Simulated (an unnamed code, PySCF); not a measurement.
# What CCSD(T) cost for C3H11PSi2

C3H11PSi2 has 17 atoms, and is taken here as neutral and with spin multiplicity 1. A run at the CCSD(T)/def2-SVP level (151 basis functions) needed 26 s in the unnamed code, on 4 threads of an Arm Neoverse V1.

Neighbour distances include: Si–P 2.24 Å, Si–Si 2.76 Å, Si–C 1.92 to 1.93 Å, C–C 1.52 Å. TDDFT calculations with polarisability, computed with PySCF 2.14.0 (with in-house routines). Settings: density fitting.

| Method | Basis | Lowest singlet excitation (eV) | HOMO–LUMO gap (eV) | Notes |
| --- | --- | --- | --- | --- |
| revPBE | def2-SVPD (220 functions) | 5.30 | 5.26 | 1 singlet and 2 triplets |
| HSE06 | IGLO-II (237 functions) | 5.84 | 6.47 | 6 singlets |
| PBE0 | def2-SVPD (220 functions) | 5.81 | 7.10 | 6 singlets and 2 triplets; also fields on a grid |

No ratio to revPBE/def2-SVPD is drawn for HSE06/IGLO-II or PBE0/def2-SVPD, since the runs differ in hardware and settings.

Another geometry was used too. Neighbour distances include: Si–P 2.29 Å, Si–Si 2.64 Å, Si–C 1.91 to 1.92 Å, C–C 1.53 Å. Single points, computed with the unnamed code. Each run used 4 threads of an Arm Neoverse V1.

| Method | Basis | Energy (hartree) | Correlation energy (hartree) | Wall time | Notes |
| --- | --- | --- | --- | --- | --- |
| MP2 | def2-TZVPP (373 functions) | −1039.61629 | −0.92433 | 12 s | 18 frozen orbitals |
| CCSD(T) | def2-SVP (151 functions) | −1039.09868 | −0.85938 | 26 s | 18 frozen orbitals |

No ratio is drawn from the two times, since the runs differ in settings.

Neighbour distances include: Si–P 2.24 Å, Si–Si 2.76 Å, Si–C 1.92 to 1.93 Å, C–C 1.52 Å. Single point, computed with the unnamed code. Settings: def2-SVP (151 functions); no search from other starts. r²SCAN-D4 took 2.9 s on 4 threads of an Arm Neoverse V1. Result: energy −1040.74880 hartree.

The CCSD(T)/def2-SVP run was launched with `dft run input.yaml --threads 4 --pin off --max-ram 7830MiB --events-out events.jsonl --progress --plain --runs-dir runs`.

Times are wall-clock times, each measured once on a shared host, where other jobs can slow it. The unnamed code was a development build of December 2026, and later builds may differ in speed. Unless noted, its times include a search for a lower state from other starts. Results belong to these settings; their convergence is not shown here.
